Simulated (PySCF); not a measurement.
# Timings for C5H12GeSi: KT3 and PBE0

C5H12GeSi (SMILES C[CH](C)[GeH2][C]#C[SiH3]) has 19 atoms, and is taken here as neutral and with spin multiplicity 1. An NMR calculation at the PBE0/pcSseg-1 level (210 basis functions) finished in 40 s in PySCF, on 1 thread of an Arm Neoverse V2. Every run below took under a minute.

Neighbour distances include: Ge–C 1.91 to 1.97 Å, Si–C 1.83 Å, C–C 1.22 to 1.53 Å, Ge–H 1.54 Å. NMR calculations, computed with PySCF 2.14.0 (with in-house routines). Settings: pcSseg-1 (210 functions); density fitting. Each one ran with 1 thread of an Arm Neoverse V2.
- KT3: 46 s; mean C shielding 128.4 ppm, mean H shielding 28.86 ppm, HOMO–LUMO gap 5.38 eV
- PBE0 (continuum solvent, chloroform): 40 s; mean C shielding 126.2 ppm, mean H shielding 28.77 ppm, HOMO–LUMO gap 7.31 eV

No cost ratio is given, since the runs differ in settings.

Times are wall-clock times, each measured once on a shared host, where other jobs can slow it. The results hold for the settings shown, and need not be converged.
